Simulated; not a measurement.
Timings for C2H4O: HF and r²SCAN

C2H4O (SMILES [CH2]O[CH2-]) has 7 atoms, and is taken here with a charge of −1 and with spin multiplicity 2. A run at the r²SCAN-D4/def2-SVPD level (95 basis functions) took 7.0 s, on 2 threads of an Intel Xeon at 2.5 GHz (Skylake/Cascade Lake).

Neighbour distances: C–O 1.39 to 1.40 Å, C–H 1.11 Å. Single points, run with an electronic-structure code. Settings: unrestricted. Hardware for each run: 2 threads of an Intel Xeon at 2.5 GHz (Skylake/Cascade Lake).

Method     Basis                     Energy (hartree)  Wall time  Notes
r²SCAN-D4  def2-SVPD (95 functions)  −153.50838        7.0 s      no search from other starts
HF         STO-3G (19 functions)     −150.64148        1.0 s

No cost ratio is given, since the runs differ in settings.

The r²SCAN-D4/def2-SVPD run was launched with:
    dft run input.yaml --threads 2 --pin off --max-ram 4350MiB --events-out events.jsonl --progress --plain --runs-dir runs

Each time is the wall time of a single run on a host shared with other jobs, which makes it rough. The program was a development build of December 2026, and later builds may differ in speed. Unless noted, its times include a search for a lower state from other starts. Results belong to these settings; their convergence is not shown here.
